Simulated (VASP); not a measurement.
# The cost of calculations on Na3ScHfSi2SO12

The system is a periodic cell of composition Na3ScHfSi2SO12. A run at the r²SCAN level (40 atoms, 3×3×3 k mesh) took 5.5 min in VASP, on one NVIDIA H100 GPU and 1 MPI rank on an Intel Xeon Platinum 8481C (Sapphire Rapids). Every run below took under ten minutes.

Cell: 40 atoms, space group Cc, edges of 9.143, 9.143 and 9.259 Å, angles of 119.9°, 119.9° and 59.9°, 13.69 Å³ per atom. Single points with forces, stress and field gradients, computed with VASP 6.6.1. Settings: plane waves to 520 eV with PAW (Hf_pv, Na_pv, O, S, Sc_sv, Si); a 3×3×3 k mesh; no spin polarisation. Hardware for each run: one NVIDIA H100 GPU and 1 MPI rank on an Intel Xeon Platinum 8481C (Sapphire Rapids).
- PBE: 1.7 min; gap 4.21 eV, pressure 0.2 GPa, largest force 0.488 eV/Å
- r²SCAN: 5.5 min; gap 4.76 eV, pressure −4.1 GPa, largest force 0.787 eV/Å

No ratio is drawn from the two times, because of a GPU on a shared host. From PBE to r²SCAN the gap goes from 4.21 to 4.76 eV. The time of r²SCAN includes a first step with PBE, which took 71 s.

Each step of the r²SCAN run was launched with `mpirun -np 1 vasp_std > vasp.out`.

Each time is the wall time of a single run on a shared host, where other jobs can slow it. Gaps are read on the k mesh, which can miss the band edges. Results belong to these settings; their convergence is not shown here.
